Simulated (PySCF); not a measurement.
# C2H5ClF2Si at 2 levels of theory: results, times and hardware

C2H5ClF2Si (SMILES FC(F)([SiH3])CCl) has 11 atoms, and is taken here as neutral and with spin multiplicity 1. An NMR calculation at the PBE0/pcSseg-2 level (300 basis functions) finished in 2.5 min in PySCF, on 1 thread of an Intel Xeon at 2.5 GHz. Every run below took under five minutes.

Neighbour distances include: C–Cl 1.78 Å, Si–C 1.94 Å, C–F 1.36 to 1.37 Å, C–C 1.52 Å. NMR calculation with field gradients and fields on a grid, computed with PySCF 2.14.0 (with in-house routines). Settings: pcSseg-2 (300 functions); density fitting. PBE0 took 2.5 min on 1 thread of an Intel Xeon at 2.5 GHz. Result: mean C shielding 90.7 ppm, mean H shielding 27.33 ppm, HOMO–LUMO gap 8.72 eV.

The geometry is the same as above. Single point, computed with PySCF 2.14.0 (with in-house routines). Settings: def2-TZVP (228 functions); density fitting. B3LYP took 32 s on 1 thread of an Intel Xeon at 2.5 GHz. Result: energy −1028.76509 hartree, HOMO–LUMO gap 8.35 eV, dipole 1.31 D.

Times are wall-clock times, each measured once on a host shared with other jobs, which makes it rough. The results hold for the settings shown, and need not be converged.
